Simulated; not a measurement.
The cost of calculations on LiTi7O16

The system is a supercell of composition LiTi7O16. A run at the r²SCAN level (24 atoms, 1×1×1 shifted k mesh) took 6.8 s, on 8 threads of an Intel Xeon Platinum 8488C (Sapphire Rapids). Every run below took under ten seconds.

Cell: 24 atoms, edges of 7.597, 7.597 and 5.545 Å, angles of 110°, 110° and 90°, 11.67 Å³ per atom. Single points with forces, run with an electronic-structure code. Settings: a 1×1×1 shifted k mesh; spin-polarised; total moment held. Each one ran with 8 threads of an Intel Xeon Platinum 8488C (Sapphire Rapids).

Method  Basis                         Gap (eV)  Largest force (eV/Å)  Net moment (μB)  Wall time
LDA     PAW (an earlier set), 420 eV  0.11      –                     1.00             3.2 s
PBE     PAW (an earlier set), 550 eV  0.25      0.017                 1.00             4.5 s
r²SCAN  PAW (an earlier set), 500 eV  0.66      0.839                 1.00             6.8 s

No ratio to PBE is drawn for r²SCAN, since the runs differ in settings.

The r²SCAN run was launched with:
    dft run input.yaml --threads 8 --pin off --max-ram 19783MiB --backend cpu --events-out ev --progress --plain --runs-dir out

Times are wall-clock times, each measured once on a host shared with other jobs, which makes it rough. The times of the program are those of a development build of December 2026. With spin, its times can include a search for a lower state. Gaps lie between the cell's highest filled and lowest empty level on the k mesh. The 1×1×1 mesh is coarse, and a denser one would cost more. Some runs may not have reached the lowest state. The results hold for the settings shown, and need not be converged.
